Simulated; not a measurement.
# MoS2F2 at 2 levels of theory: results, times and hardware

MoS2F2 has 5 atoms, and is taken here as neutral and with spin multiplicity 1. A run at the r²SCAN-D4/def2-SVP level (95 basis functions) finished in 3.3 s, on 2 threads of an Arm Neoverse V2. Every run below took under ten seconds.

Neighbour distances: Mo–S 2.00 to 2.22 Å, S–F 1.63 to 1.64 Å. Single points, computed with an electronic-structure code. Hardware for each run: 2 threads of an Arm Neoverse V2.
- r²SCAN-D4 (def2-SVP, 95 functions; no search from other starts; core potential): 3.3 s; energy −1063.62208 hartree, HOMO–LUMO gap 0.34 eV
- HF (STO-3G, 55 functions): 2.2 s; energy −4918.09428 hartree

No ratio is drawn from the two times, since the runs differ in settings.

The r²SCAN-D4/def2-SVP run was launched with `dft run input.yaml --threads 2 --pin off --max-ram 5220MiB --events-out events.jsonl --progress --plain --runs-dir runs`.

Times are wall-clock times, each measured once on a shared host, where other jobs can slow it. The program was a development build of December 2026, and later builds may differ in speed. Unless noted, its times include a search for a lower state from other starts. Results belong to these settings; their convergence is not shown here.
